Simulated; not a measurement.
# The cost of calculations on C4H5NOS

C4H5NOS (SMILES Oc1c[nH]cc1S) has 12 atoms, and is taken here as neutral and with spin multiplicity 3, which need not be its ground state. A run at the PBE0/def2-SVPD level (190 basis functions) needed 63 s, on 2 threads of an Intel Xeon at 2.5 GHz (Skylake/Cascade Lake).

Neighbour distances include: C–S 1.77 Å, C–O 1.36 Å, C–N 1.38 Å, C–C 1.40 to 1.43 Å. Single point, run with an electronic-structure code. Settings: def2-SVPD (190 functions); unrestricted. PBE0 took 63 s on 2 threads of an Intel Xeon at 2.5 GHz (Skylake/Cascade Lake). Result: energy −682.66695 hartree.

Another geometry was used too. Neighbour distances include: C–S 1.76 Å, C–O 1.36 Å, C–N 1.36 to 1.37 Å, C–C 1.37 to 1.42 Å. Single point, run with an electronic-structure code. Settings: def2-SVP (127 functions); unrestricted; no search from other starts. r²SCAN-D4 took 10 s on 2 threads of an Intel Xeon at 2.5 GHz (Skylake/Cascade Lake). Result: energy −682.90796 hartree.

The PBE0/def2-SVPD run was launched with `dft run input.yaml --threads 2 --pin off --max-ram 5220MiB --events-out events.jsonl --progress --plain --runs-dir runs`.

Times are wall-clock times, each measured once on a host shared with other jobs, which makes it rough. The program was a development build of December 2026, and later builds may differ in speed. Unless noted, its times include a search for a lower state from other starts. Results belong to these settings; their convergence is not shown here.
